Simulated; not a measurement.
# How long does HSE06 take for B17N17Se?

The system is a supercell of composition B17N17Se with a charge of −1 per cell. A run at the HSE06 level (35 atoms, 1×1×1 shifted k mesh) took 43 s, on 8 threads of an Arm Neoverse V1, building on an earlier run.

Cell: 35 atoms, edges of 7.465, 7.465 and 6.495 Å, angles of 90°, 90° and 120°, 8.96 Å³ per atom. Single points with forces, run with an electronic-structure code. Settings: a 1×1×1 shifted k mesh; spin-polarised; total moment held. Each run used 8 threads of an Arm Neoverse V1.
- PBE (plane waves to 550 eV with PAW (an earlier set)): 6.3 s; gap 0.71 eV, largest force 0.012 eV/Å, net moment 1.00 μB
- r²SCAN (plane waves to 500 eV with PAW (an earlier set)): 10 s; gap 1.23 eV, largest force 0.308 eV/Å, net moment 1.00 μB
- HSE06 (plane waves to 420 eV with PAW (an earlier set); started from an earlier run; also populations, field gradients and analysis of states): 43 s; gap 2.05 eV, largest force 0.401 eV/Å, net moment 1.00 μB

No ratio to PBE is drawn for r²SCAN or HSE06, since the runs differ in settings.

The HSE06 run was launched with `dft run input.yaml --threads 8 --pin off --max-ram 18841MiB --backend cpu --events-out ev --progress --plain --runs-dir out`.

Times are wall-clock times, each measured once on a host shared with other jobs, which makes it rough. The times of the program are those of a development build of December 2026. With spin, its times can include a search for a lower state. Gaps lie between the cell's highest filled and lowest empty level on the k mesh. The 1×1×1 mesh is coarse, and a denser one would cost more. Results belong to these settings; their convergence is not shown here.
